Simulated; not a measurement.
# Timings for C2H3Cl3Sn: HF and r²SCAN

C2H3Cl3Sn has 9 atoms, and is taken here as neutral and with spin multiplicity 1. A run at the r²SCAN-D4/def2-SVP level (123 basis functions) finished in 3.6 s, on 2 threads of an Arm Neoverse V1.

Neighbour distances include: Sn–Cl 2.36 to 2.77 Å, Sn–C 2.37 Å, C–Cl 1.79 to 1.80 Å, C–C 1.51 Å. Single points, computed with an electronic-structure code. Hardware for each run: 2 threads of an Arm Neoverse V1.
- r²SCAN-D4 (def2-SVP, 123 functions; no search from other starts; core potential): 3.6 s; energy −1672.42280 hartree, HOMO–LUMO gap 3.26 eV
- HF (STO-3G, 67 functions): 0.84 s; energy −7403.65923 hartree

No ratio is drawn from the two times, since the runs differ in settings.

The r²SCAN-D4/def2-SVP run was launched with `dft run input.yaml --threads 2 --pin off --max-ram 5220MiB --events-out events.jsonl --progress --plain --runs-dir runs`.

Times are wall-clock times, each measured once on a host shared with other jobs, which makes it rough. The times of the program are those of a development build of December 2026. Unless noted, its times include a search for a lower state from other starts. Results belong to these settings; their convergence is not shown here.
